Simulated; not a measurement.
# What HF and r²SCAN cost for C2H4LiO2

C2H4LiO2 has 9 atoms, and is taken here as neutral and with spin multiplicity 2. A run at the r²SCAN-D4/def2-SVP level (85 basis functions) finished in 2.8 s, on 2 threads of an Arm Neoverse V1. Every run below took under ten seconds.

Neighbour distances include: C–O 1.33 to 1.49 Å, C–C 1.48 Å, Li–O 1.67 to 1.88 Å, Li–C 2.19 Å. Single points, computed with an electronic-structure code. Settings: unrestricted. Hardware for each run: 2 threads of an Arm Neoverse V1.
- r²SCAN-D4 (def2-SVP, 85 functions; no search from other starts): 2.8 s; energy −236.26171 hartree
- HF (STO-3G, 29 functions): 0.32 s; energy −232.14236 hartree

No ratio is drawn from the two times, since the runs differ in settings.

The r²SCAN-D4/def2-SVP run was launched with `dft run input.yaml --threads 2 --pin off --max-ram 4350MiB --events-out events.jsonl --progress --plain --runs-dir runs`.

Each time is the wall time of a single run on a host shared with other jobs, which makes it rough. The program was a development build of December 2026, and later builds may differ in speed. Unless noted, its times include a search for a lower state from other starts. Results belong to these settings; their convergence is not shown here.
